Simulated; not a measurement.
What LDA and RPA@PBE cost for Mg5O4

Mg5O4 has 9 atoms, and is taken here with a charge of +1 and with spin multiplicity 2. A run at the RPA@PBE/def2-TZVP level (284 basis functions) finished in 39 s, on 4 threads of an Arm Neoverse V1, building on an earlier run. Every run below took under five minutes.

Neighbour distances: Mg–Mg 2.59 to 3.26 Å, Mg–O 1.87 to 2.02 Å. Single points, computed with an electronic-structure code. Settings: unrestricted; no search from other starts. Each run used 4 threads of an Arm Neoverse V1.

Method     Basis                      Energy (hartree)  Correlation energy (hartree)  Wall time  Notes
LDA        def2-TZVP (284 functions)  −1294.77123       –                             6.0 s      started from an earlier run
BLYP-D4    def2-TZVP (284 functions)  −1301.61326       –                             14 s       started from an earlier run
r²SCAN-D4  def2-TZVP (284 functions)  −1301.33081       –                             30 s       started from an earlier run
HF         STO-3G (65 functions)      −1281.14877       –                             1.0 s
PBE0-D4    def2-TZVP (284 functions)  −1300.73370       –                             37 s       started from an earlier run
ωB97M-V    pcseg-2 (215 functions)    −1301.45023       –                             91 s
B2PLYP     def2-TZVP (284 functions)  −1301.08169       –                             37 s       9 frozen orbitals; started from an earlier run
MP2        def2-TZVP (284 functions)  −1299.72069       −1.95406                      31 s       9 frozen orbitals; started from an earlier run
RPA@PBE    def2-TZVP (284 functions)  −1300.55841       −2.90017                      39 s       9 frozen orbitals; started from an earlier run

No ratio to LDA/def2-TZVP is drawn for the higher levels, because of different settings or a start from an earlier run.

The RPA@PBE/def2-TZVP run was launched with:
    dft run in.yaml --threads 4 --pin off --events-out ev --progress --plain --max-ram 4787MiB

Times are wall-clock times, each measured once on a host shared with other jobs, which makes it rough. The program was a development build of December 2026, and later builds may differ in speed. The results hold for the settings shown, and need not be converged.
